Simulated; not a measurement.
C2H7Al2NO at 12 levels of theory: results, times and hardware

C2H7Al2NO has 13 atoms, and is taken here as neutral and with spin multiplicity 1. A run at the CCSD(T)/def2-TZVPP level (306 basis functions) finished in 3.6 min, on 4 threads of an Intel Xeon 6975P-C (Granite Rapids). Every run below took under five minutes.

Neighbour distances include: Al–O 1.80 Å, Al–N 1.85 Å, Al–C 2.09 to 2.45 Å, C–O 1.39 Å. Single points, run with an electronic-structure code. Each one ran with 4 threads of an Intel Xeon 6975P-C (Granite Rapids).

Method     Basis                       Energy (hartree)  Correlation energy (hartree)  HOMO–LUMO gap (eV)  Dipole (D)  Wall time  Notes
BLYP-D4    def2-TZVPP (306 functions)  −695.30864        –                             1.55                –           1.9 s
revPBE-D4  def2-TZVPP (306 functions)  −695.20213        –                             1.57                –           1.9 s
B97M-V     def2-TZVPP (306 functions)  −695.21521        –                             2.12                –           6.5 s
r²SCAN-D4  def2-TZVPP (306 functions)  −695.17827        –                             2.06                7.75        3.9 s      also forces
HF         cc-pVTZ (286 functions)     −693.05811        –                             –                   –           1.3 s
BHLYP-D4   def2-TZVPP (306 functions)  −695.24895        –                             5.98                –           2.9 s
HSE06-D4   def2-TZVPP (306 functions)  −694.85759        –                             2.98                –           3.3 s
PBE0-D4    def2-TZVPP (306 functions)  −694.88136        –                             3.75                –           2.8 s
PBE-QIDH   def2-TZVPP (306 functions)  −694.66497        –                             –                   –           5.5 s      14 frozen orbitals
MP2        def2-QZVPP (578 functions)  −694.06559        −0.97833                      –                   –           23 s       14 frozen orbitals
RPA@PBE    def2-TZVPP (306 functions)  −694.52291        −1.54212                      –                   –           8.0 s      14 frozen orbitals
CCSD(T)    def2-TZVPP (306 functions)  −694.06446        −1.00163                      –                   –           3.6 min    14 frozen orbitals

With matching settings and hardware, PBE-QIDH/def2-TZVPP took about 2.9 times as long as BLYP-D4/def2-TZVPP, RPA@PBE/def2-TZVPP about 4.2 times and CCSD(T)/def2-TZVPP about 110 times. No ratio to BLYP-D4/def2-TZVPP is drawn for r²SCAN-D4/def2-TZVPP or MP2/def2-QZVPP, since the runs differ in settings.

The CCSD(T)/def2-TZVPP run was launched with:
    dft run in.yaml --threads 4 --pin off --events-out ev --progress --plain --max-ram 10444MiB

Times are wall-clock times, each measured once on a shared host, where other jobs can slow it. The program was a development build of December 2026, and later builds may differ in speed. Unless noted, its times include a search for a lower state from other starts. Results belong to these settings; their convergence is not shown here.
